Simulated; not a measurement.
# The cost of calculations on Ru28O

The system is a slab of composition Ru28O. A relaxation of the atoms at the r²SCAN level (29 atoms, 8×8×1 k mesh) took 16 min, on 8 threads of an Arm Neoverse N1.

Starting cell: 29 atoms, edges of 5.412, 5.412 and 30.246 Å, angles of 90°, 90° and 60°. Relaxations of the atoms, run with an electronic-structure code. Further output: fields on a grid and field gradients. Settings: an 8×8×1 k mesh; no spin polarisation.
- LDA (plane waves to 420 eV with PAW): 2.9 min on 8 threads of an Intel Xeon 6975P-C (Granite Rapids); no gap
- PBE (plane waves to 420 eV with PAW; also DOS): 6.7 min on 8 threads of an Arm Neoverse V1; no gap
- r²SCAN (plane waves to 500 eV with PAW): 16 min on 8 threads of an Arm Neoverse N1; no gap

No ratio to PBE is drawn for r²SCAN, since the runs differ in hardware and settings.

The r²SCAN run was launched with `dft run input.yaml --threads 8 --pin off --max-ram 20480MiB --backend cpu --events-out ev --progress --plain --runs-dir out`.

Each time is the wall time of a single run on a shared host, where other jobs can slow it. The program was a development build of December 2026, and later builds may differ in speed. Results belong to these settings; their convergence is not shown here.
